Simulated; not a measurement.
# CH2BBr: results and run times by method

CH2BBr (SMILES C=BBr) has 5 atoms, and is taken here as neutral and with spin multiplicity 1. A run at the CCSD(T)/def2-TZVPP level (138 basis functions) finished in 17 s, on 2 threads of an Arm Neoverse V2.

Neighbour distances: B–Br 1.83 Å, B–C 1.38 Å, C–H 1.08 Å. Single points, run with an electronic-structure code. Settings: def2-TZVPP (138 functions). Hardware for each run: 2 threads of an Arm Neoverse V2.

| Method | Energy (hartree) | Correlation energy (hartree) | HOMO–LUMO gap (eV) | Wall time | Notes |
| --- | --- | --- | --- | --- | --- |
| PBE-D4 | −2637.82795 | – | – | 1.1 s |  |
| r²SCAN-D4 | −2638.25083 | – | – | 2.4 s |  |
| B3LYP-D4 | −2638.34822 | – | – | 1.4 s |  |
| PBE0-D4 | −2637.92530 | – | 5.20 | 1.4 s |  |
| ωB97M-V | −2638.13187 | – | – | 5.0 s |  |
| CCSD(T) | −2636.69882 | −0.57232 | – | 17 s | 11 frozen orbitals |

With matching settings and hardware, r²SCAN-D4 took about 2.0 times as long as PBE-D4, ωB97M-V about 4.3 times and CCSD(T) about 14 times.

The CCSD(T) run was launched with `dft run in.yaml --threads 2 --pin off --events-out ev --progress --plain --max-ram 4352MiB`.

Each time is the wall time of a single run on a shared host, where other jobs can slow it. The program was a development build of December 2026, and later builds may differ in speed. Unless noted, its times include a search for a lower state from other starts. Results belong to these settings; their convergence is not shown here.
